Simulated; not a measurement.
# Timings for ReO3: PBE, CCSD(T) and more

ReO3 has 4 atoms, and is taken here with a charge of +1 and with spin multiplicity 1. A run at the CCSD(T)/def2-TZVPP level (149 basis functions) needed 25 s, on 4 threads of an AMD EPYC 9B14, building on an earlier run.

Neighbour distances: Re–O 1.64 to 1.75 Å, O–O 1.23 Å. Single points, run with an electronic-structure code. Settings: no search from other starts; core potential; started from an earlier run. Hardware for each run: 4 threads of an AMD EPYC 9B14.

| Method | Basis | Energy (hartree) | Correlation energy (hartree) | HOMO–LUMO gap (eV) | Wall time | Notes |
| --- | --- | --- | --- | --- | --- | --- |
| PBE-D4 | def2-TZVP (133 functions) | −303.45114 | – | 0.67 | 0.75 s | also forces |
| r²SCAN-D4 | def2-TZVP (133 functions) | −303.52914 | – | 1.00 | 1.2 s |  |
| PBE0-D4 | def2-TZVP (133 functions) | −303.32029 | – | 2.81 | 0.80 s |  |
| ωB97M-V | def2-TZVP (133 functions) | −303.39103 | – | 7.21 | 3.4 s |  |
| PBE-QIDH | def2-TZVP (133 functions) | −303.13938 | – | – | 1.8 s | 3 frozen orbitals |
| CCSD(T) | def2-TZVPP (149 functions) | −302.93730 | −1.30970 | – | 25 s | 3 frozen orbitals |

No ratio to PBE-D4/def2-TZVP is drawn for the higher levels, since the runs differ in settings. The T1 diagnostic reaches 0.078, so coupled cluster is less dependable here than usual.

The CCSD(T)/def2-TZVPP run was launched with `dft run in.yaml --threads 4 --pin off --events-out ev --progress --plain --max-ram 3916MiB`.

Each time is the wall time of a single run on a shared host, where other jobs can slow it. The program was a development build of December 2026, and later builds may differ in speed. Results belong to these settings; their convergence is not shown here.
